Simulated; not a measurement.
# What PBE and CCSD(T) cost for Si3H7Cl

Si3H7Cl has 11 atoms, and is taken here as neutral and with spin multiplicity 1. A run at the CCSD(T)/def2-TZVPP level (266 basis functions) needed 2.9 min, on 4 threads of an Intel Xeon at 2.5 GHz.

Neighbour distances: Si–Cl 2.07 Å, Si–Si 2.34 Å, Si–H 1.49 Å. The geometry need not be a minimum. Single points, computed with an electronic-structure code. Each one ran with 4 threads of an Intel Xeon at 2.5 GHz.

| Method | Basis | Energy (hartree) | Correlation energy (hartree) | HOMO–LUMO gap (eV) | Wall time | Notes |
| --- | --- | --- | --- | --- | --- | --- |
| BLYP-D4 | def2-TZVPP (266 functions) | −1332.95858 | – | – | 6.0 s |  |
| PBE-D4 | def2-TZVPP (266 functions) | −1332.32363 | – | – | 5.5 s |  |
| B97M-V | def2-TZVPP (266 functions) | −1332.62811 | – | – | 20 s |  |
| r²SCAN-D4 | def2-TZVPP (266 functions) | −1332.85574 | – | – | 9.5 s |  |
| HF | STO-3G (43 functions) | −1315.54392 | – | – | 0.51 s |  |
| B3LYP-D4 | def2-TZVPP (266 functions) | −1333.06875 | – | – | 9.5 s |  |
| PBE0-D4 | def2-TZVPP (266 functions) | −1332.45347 | – | 6.94 | 11 s |  |
| ωB97M-V | def2-TZVPP (266 functions) | −1332.85554 | – | – | 23 s |  |
| PBE-QIDH | def2-TZVPP (266 functions) | −1332.10442 | – | – | 15 s | 20 frozen orbitals |
| MP2 | def2-QZVPP (490 functions) | −1331.11551 | −0.61508 | – | 59 s | 20 frozen orbitals |
| RPA@PBE | def2-TZVPP (266 functions) | −1331.47470 | −1.07801 | – | 13 s | 20 frozen orbitals |
| CCSD(T) | def2-TZVPP (266 functions) | −1331.12963 | −0.66882 | – | 2.9 min | 20 frozen orbitals |

On like hardware and at like settings, PBE-QIDH/def2-TZVPP took about 2.7 times as long as PBE-D4/def2-TZVPP, RPA@PBE/def2-TZVPP about 2.3 times and CCSD(T)/def2-TZVPP about 31 times. No ratio to PBE-D4/def2-TZVPP is drawn for MP2/def2-QZVPP, since the runs differ in settings.

The CCSD(T)/def2-TZVPP run was launched with `dft run in.yaml --threads 4 --pin off --events-out ev --progress --plain --max-ram 9574MiB`.

Each time is the wall time of a single run on a shared host, where other jobs can slow it. The times of the program are those of a development build of December 2026. Unless noted, its times include a search for a lower state from other starts. Results belong to these settings; their convergence is not shown here.
